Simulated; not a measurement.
How long does CCSD(T) take for C3H10GeO3?

C3H10GeO3 has 17 atoms, and is taken here as neutral and with spin multiplicity 1. A run at the CCSD(T)/def2-TZVP level finished in 5.5 min, on 8 threads of an Arm Neoverse V1. Every run below took under ten minutes.

Neighbour distances include: Ge–O 1.78 Å, Ge–C 1.94 Å, C–C 1.53 Å, O–H 0.96 Å. Single points, computed with an electronic-structure code. Hardware for each run: 8 threads of an Arm Neoverse V1.

Method     Basis       Energy (hartree)  Dipole (D)  Wall time  Notes
LDA        def2-TZVPP  −2417.36348       0.23        2.3 s      also forces
PBE-D4     def2-TZVPP  −2422.55547       0.22        3.5 s      also forces
B97M-V     def2-TZVPP  −2422.81186       0.26        14 s       also forces
r²SCAN-D4  def2-TZVPP  −2423.07995       0.23        6.5 s      also forces
B3LYP-D4   def2-TZVPP  −2423.34056       0.21        7.2 s      also forces
PBE0-D4    def2-TZVPP  −2422.62909       0.22        7.3 s      also forces
ωB97M-V    def2-TZVPP  −2423.01759       0.25        16 s       also forces
PBE-QIDH   def2-TZVPP  −2422.20225       –           9.9 s
MP2        def2-TZVPP  −2421.00784       –           6.9 s
CCSD(T)    def2-TZVP   −2421.06795       –           5.5 min

At the same numerical settings on the same kind of machine, r²SCAN-D4/def2-TZVPP took about 1.8 times as long as PBE-D4/def2-TZVPP, and ωB97M-V/def2-TZVPP about 4.6 times. No ratio to PBE-D4/def2-TZVPP is drawn for PBE-QIDH/def2-TZVPP, MP2/def2-TZVPP or CCSD(T)/def2-TZVP, since the runs differ in settings.

Neighbour distances include: Ge–O 1.78 Å, Ge–C 1.94 Å, C–C 1.53 Å, O–H 0.96 Å. Single points, run with an electronic-structure code. Each run used one NVIDIA H100 GPU and 4 threads of an AMD EPYC 7R13 (Zen 3).

Method   Basis       Energy (hartree)  Wall time
B2PLYP   def2-TZVPP  −2422.64346       3.8 s
MP2      def2-TZVPP  −2421.14606       2.4 s
CCSD(T)  def2-TZVP   −2421.20327       7.0 s

No ratio to B2PLYP/def2-TZVPP is drawn for MP2/def2-TZVPP or CCSD(T)/def2-TZVP, because of different settings or a GPU on a shared host.

The CCSD(T)/def2-TZVP (CPU) run was launched with:
    dft run input.yaml --threads 8 --pin off --max-ram 18432MiB --backend cpu --events-out ev --progress --plain --runs-dir out

Times are wall-clock times, each measured once on a host shared with other jobs, which makes it rough. Other jobs may have used the GPU too. The times of the program are those of a development build of December 2026. Unless noted, its times include a search for a lower state from other starts. Results belong to these settings; their convergence is not shown here.
